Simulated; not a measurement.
# How long does PBE-QIDH take for BSi3NH9Cl?

BSi3NH9Cl has 15 atoms, and is taken here with a charge of −1 and with spin multiplicity 2. A run at the PBE-QIDH/pcseg-2 level (322 basis functions) needed 16 s, on 4 threads of an AMD EPYC 9R45 (Zen 5). Every run below took under five minutes.

Neighbour distances include: Si–Cl 2.05 Å, Si–Si 2.35 Å, Si–N 1.74 to 1.77 Å, B–N 1.41 Å. Single points, run with an electronic-structure code. Settings: unrestricted. Each run used 4 threads of an AMD EPYC 9R45 (Zen 5).

| Method | Basis | Energy (hartree) | Wall time | Notes |
| --- | --- | --- | --- | --- |
| B97 | aug-cc-pVDZ (235 functions) | −1416.49151 | 2.3 min | density fitting; scalar-relativistic |
| PBE-QIDH | pcseg-2 (322 functions) | −1412.87186 | 16 s | 22 frozen orbitals |

No cost ratio is given, since the runs differ in settings.

The PBE-QIDH/pcseg-2 run was launched with `dft run in.yaml --threads 4 --pin off --events-out ev --progress --plain --max-ram 11315MiB`.

Each time is the wall time of a single run on a shared host, where other jobs can slow it. The program was a development build of December 2026, and later builds may differ in speed. Unless noted, its times include a search for a lower state from other starts. Results belong to these settings; their convergence is not shown here.
